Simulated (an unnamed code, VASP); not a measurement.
# MnCl: PBE and r²SCAN

The system is a crystal of composition MnCl. A relaxation of cell and atoms at the r²SCAN level (2 atoms, 14×14×14 k mesh) took 2.9 min in the unnamed code, on 1 thread of an Arm Neoverse V1.

Starting cell: 2 atoms, space group F-43m, edges of 3.960 Å, angles of 60°, 21.96 Å³ per atom. Relaxation of cell and atoms, computed with the unnamed code. Further output: populations. Settings: plane waves to 500 eV with PAW; a 14×14×14 k mesh; spin-polarised. r²SCAN took 2.9 min on 1 thread of an Arm Neoverse V1. Result: relaxed volume 22.39 Å³/atom, no gap, net moment 4.19 μB.

Cell: 2 atoms, space group F-43m, edges of 3.960 Å, angles of 60°, 21.96 Å³ per atom. Single point with populations, computed with VASP 6.6.1. Settings: plane waves to 500 eV with PAW (Cl, Mn_pv); a 14×14×14 k mesh; spin-polarised. Result: no gap, pressure 0.2 GPa, net moment 4.13 μB.

The r²SCAN run was launched with `dft run input.yaml --threads 1 --pin off --max-ram 2560MiB --backend cpu --events-out ev --progress --plain --runs-dir out`.

Times are wall-clock times, each measured once on a shared host, where other jobs can slow it. The unnamed code was a development build of December 2026, and later builds may differ in speed. With spin, its times can include a search for a lower state. Some runs may not have reached the lowest state. The results hold for the settings shown, and need not be converged.
